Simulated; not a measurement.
# Timings for C2H5BO: PBE, CCSD(T) and more

C2H5BO has 9 atoms, and is taken here as neutral and with spin multiplicity 1. A run at the CCSD(T)/def2-TZVPP level (194 basis functions) needed 68 s, on 2 threads of an Intel Xeon Platinum 8259CL (Cascade Lake). Every run below took under five minutes.

Neighbour distances include: C–C 1.27 Å, B–C 1.59 to 1.73 Å, O–H 0.96 to 0.97 Å, C–H 1.07 Å. No bond of normal length joins C2H3B and H2O, which come within 2.06 Å. Single points, run with an electronic-structure code. Settings: def2-TZVPP (194 functions). Each run used 2 threads of an Intel Xeon Platinum 8259CL (Cascade Lake).
- PBE-D4: 2.0 s; energy −179.00436 hartree
- r²SCAN-D4: 4.1 s; energy −179.12628 hartree
- B3LYP-D4: 3.3 s; energy −179.25073 hartree
- PBE0-D4: 3.2 s; energy −179.01583 hartree, HOMO–LUMO gap 6.60 eV
- ωB97M-V: 10 s; energy −179.15623 hartree
- CCSD(T) (4 frozen orbitals): 68 s; energy −178.85925 hartree, correlation energy −0.72644 hartree

With matching settings and hardware, r²SCAN-D4 took about 2.1 times as long as PBE-D4, ωB97M-V about 5.1 times and CCSD(T) about 34 times.

The CCSD(T) run was launched with `dft run in.yaml --threads 2 --pin off --events-out ev --progress --plain --max-ram 4352MiB`.

Times are wall-clock times, each measured once on a shared host, where other jobs can slow it. The program was a development build of December 2026, and later builds may differ in speed. Unless noted, its times include a search for a lower state from other starts. The results hold for the settings shown, and need not be converged.
